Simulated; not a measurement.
# How long does RPA@PBE take for C30H16?

C30H16 (SMILES c1cc2cccc3c4ccc5c6cccc7cccc(c8ccc(c(c1)c23)c4c85)c76) has 46 atoms, and is taken here as neutral and with spin multiplicity 1. A run at the RPA@PBE/def2-SVP level (500 basis functions) needed 12 s, on one NVIDIA H100 GPU and 2 threads of an AMD EPYC 7R13 (Zen 3), building on an earlier run.

Neighbour distances: C–C 1.38 to 1.47 Å, C–H 1.09 Å. Single points, run with an electronic-structure code. Settings: no search from other starts. Hardware for each run: one NVIDIA H100 GPU and 2 threads of an AMD EPYC 7R13 (Zen 3).

| Method | Basis | Energy (hartree) | Correlation energy (hartree) | HOMO–LUMO gap (eV) | Wall time | Notes |
| --- | --- | --- | --- | --- | --- | --- |
| BLYP-D4 | def2-TZVP (1026 functions) | −1153.01457 | – | 1.25 | 7.5 s | density fitting; started from an earlier run |
| PBE-D4 | def2-TZVP (1026 functions) | −1151.93707 | – | 1.26 | 7.5 s | density fitting; started from an earlier run |
| r²SCAN-D4 | def2-TZVP (1026 functions) | −1152.70083 | – | 1.36 | 16 s | density fitting; started from an earlier run; also forces |
| HF | 6-31G (302 functions) | −1145.04899 | – | 6.26 | 5.0 s |  |
| B3LYP-D4 | def2-TZVP (1026 functions) | −1153.44298 | – | 2.14 | 8.6 s | density fitting; started from an earlier run |
| PBE0-D4 | def2-TZVP (1026 functions) | −1152.01999 | – | 2.39 | 14 s | density fitting; started from an earlier run; also forces |
| MP2 | def2-SVP (500 functions) | −1148.46248 | −3.86163 | – | 14 s | 30 frozen orbitals; started from an earlier run |
| RPA@PBE | def2-SVP (500 functions) | −1150.26152 | −5.86518 | – | 12 s | 30 frozen orbitals; started from an earlier run |

No ratio to PBE-D4/def2-TZVP is drawn for the higher levels, because of different settings or a start from an earlier run.

The RPA@PBE/def2-SVP run was launched with `dft run in.yaml --threads 2 --pin off --events-out ev --progress --plain --max-ram 22528MiB --backend cuda --devices 0, --max-vram 18GiB`.

Each time is the wall time of a single run on a shared host, where other jobs can slow it. Other jobs may have used the GPU too. The program was a development build of December 2026, and later builds may differ in speed. The results hold for the settings shown, and need not be converged.
